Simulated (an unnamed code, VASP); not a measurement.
# Lu: results and run times by method

The system is a crystal of composition Lu.

Cell: 1 atom, space group Fm-3m, edges of 3.445 Å, angles of 60°, 28.91 Å³ per atom. Single points with forces and stress, run with the unnamed code. Settings: no spin polarisation.
- PBE (plane waves to 420 eV with PAW; 6×6×6 mesh): 0.87 s on 1 thread of an Intel Xeon Platinum 8259CL (Cascade Lake); no gap, pressure 0.4 GPa
- r²SCAN (plane waves to 500 eV with PAW; 20×20×20 mesh; also bands on a path, DOS, Bader charges, populations and fields on a grid): 77 s on 1 thread of an Arm Neoverse N1; no gap, pressure 0.2 GPa

No cost ratio is given, since the runs differ in hardware and settings.

Another cell: 1 atom, space group Fm-3m, edges of 3.528 Å, angles of 60°, 31.04 Å³ per atom. Single point with fields on a grid, computed with VASP 6.6.1. Settings: plane waves to 520 eV with PAW (Lu); an 8×8×8 k mesh; no spin polarisation; HSE06 with 4 MPI ranks on an AMD EPYC 9R45 (Zen 5). Result: no gap, pressure 0.2 GPa.

HSE06 includes a first step with PBE.

Each step of the HSE06 run was launched with `mpirun -np 4 vasp_std > vasp.out`.

Times are wall-clock times, each measured once on a shared host, where other jobs can slow it. The unnamed code was a development build of December 2026, and later builds may differ in speed. The results hold for the settings shown, and need not be converged.
